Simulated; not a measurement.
GaH4O2Br at 12 levels of theory: results, times and hardware

GaH4O2Br has 8 atoms, and is taken here as neutral and with spin multiplicity 1. A run at the CCSD(T)/def2-TZVPP level (214 basis functions) finished in 20 s, on 8 threads of an Intel Xeon 6975P-C (Granite Rapids). Every run below took under a minute.

Neighbour distances: Ga–Br 2.27 Å, Ga–O 1.77 to 1.78 Å, O–H 0.96 Å, H–H 0.75 Å. No bond of normal length joins GaH2O2Br and H2, which come within 2.73 Å. The geometry need not be a minimum. Single points, run with an electronic-structure code. Hardware for each run: 8 threads of an Intel Xeon 6975P-C (Granite Rapids).

Method     Basis                       Energy (hartree)  Correlation energy (hartree)  HOMO–LUMO gap (eV)  Wall time  Notes
BLYP-D4    def2-TZVPP (214 functions)  −4652.10849       –                             –                   0.65 s
PBE-D4     def2-TZVPP (214 functions)  −4651.19205       –                             –                   0.60 s
B97M-V     def2-TZVPP (214 functions)  −4651.14815       –                             –                   2.4 s
r²SCAN-D4  def2-TZVPP (214 functions)  −4651.93471       –                             –                   1.1 s
HF         STO-3G (50 functions)       −4595.59873       –                             –                   0.15 s
B3LYP-D4   def2-TZVPP (214 functions)  −4652.12182       –                             –                   1.1 s
PBE0-D4    def2-TZVPP (214 functions)  −4651.31946       –                             7.54                1.1 s
ωB97M-V    def2-TZVPP (214 functions)  −4651.73000       –                             –                   2.5 s
B2PLYP     def2-TZVPP (214 functions)  −4651.18839       –                             –                   1.9 s      20 frozen orbitals
MP2        def2-QZVPP (412 functions)  −4649.60635       −1.61894                      –                   7.0 s      20 frozen orbitals
RPA@PBE    def2-TZVPP (214 functions)  −4649.35023       −1.53461                      –                   1.9 s      20 frozen orbitals
CCSD(T)    def2-TZVPP (214 functions)  −4648.94541       −1.05581                      –                   20 s       20 frozen orbitals

At the same numerical settings on the same kind of machine, B2PLYP/def2-TZVPP took about 0.77 times as long as B97M-V/def2-TZVPP, RPA@PBE/def2-TZVPP about 0.77 times and CCSD(T)/def2-TZVPP about 8.3 times. A ratio under one can come from fewer iterations or a quieter host. No ratio to B97M-V/def2-TZVPP is drawn for MP2/def2-QZVPP, since the runs differ in settings.

The CCSD(T)/def2-TZVPP run was launched with:
    dft run in.yaml --threads 8 --pin off --events-out ev --progress --plain --max-ram 19148MiB

Times are wall-clock times, each measured once on a shared host, where other jobs can slow it. The program was a development build of December 2026, and later builds may differ in speed. Unless noted, its times include a search for a lower state from other starts. The results hold for the settings shown, and need not be converged.
